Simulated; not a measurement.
# How long does HSE06 take for Hf30PO64?

The system is a supercell of composition Hf30PO64 with a charge of −2 per cell. A run at the HSE06 level (95 atoms, 1×1×1 k mesh) finished in 89 s, on one NVIDIA H100 GPU and 4 threads of an AMD EPYC 7R13 (Zen 3), building on an earlier run.

Cell: 95 atoms, edges of 10.589, 11.438 and 10.203 Å, angles of 90°, 90° and 62.4°, 11.53 Å³ per atom. Single points with forces, computed with an electronic-structure code. Settings: a 1×1×1 k mesh; spin-polarised; total moment held. Hardware for each run: one NVIDIA H100 GPU and 4 threads of an AMD EPYC 7R13 (Zen 3).

| Method | Basis | Gap (eV) | Largest force (eV/Å) | Net moment (μB) | Wall time | Notes |
| --- | --- | --- | --- | --- | --- | --- |
| PBE | PAW (an earlier set), 420 eV | 0.45 | 0.025 | 1.00 | 4.6 s | started from an earlier run |
| r²SCAN | PAW (an earlier set), 500 eV | 0.71 | 0.439 | 1.00 | 8.3 s |  |
| HSE06 | PAW (an earlier set), 420 eV | 1.73 | 1.012 | 1.00 | 89 s | started from an earlier run; also populations, field gradients and analysis of states |

No ratio to PBE is drawn for r²SCAN or HSE06, since the runs differ in settings. From PBE to HSE06 the gap goes from 0.45 to 1.73 eV.

Times are wall-clock times, each measured once on a shared host, where other jobs can slow it. Other jobs may have used the GPU too. The times of the program are those of a development build of December 2026. With spin, its times can include a search for a lower state. Gaps lie between the cell's highest filled and lowest empty level on the k mesh. The results hold for the settings shown, and need not be converged.
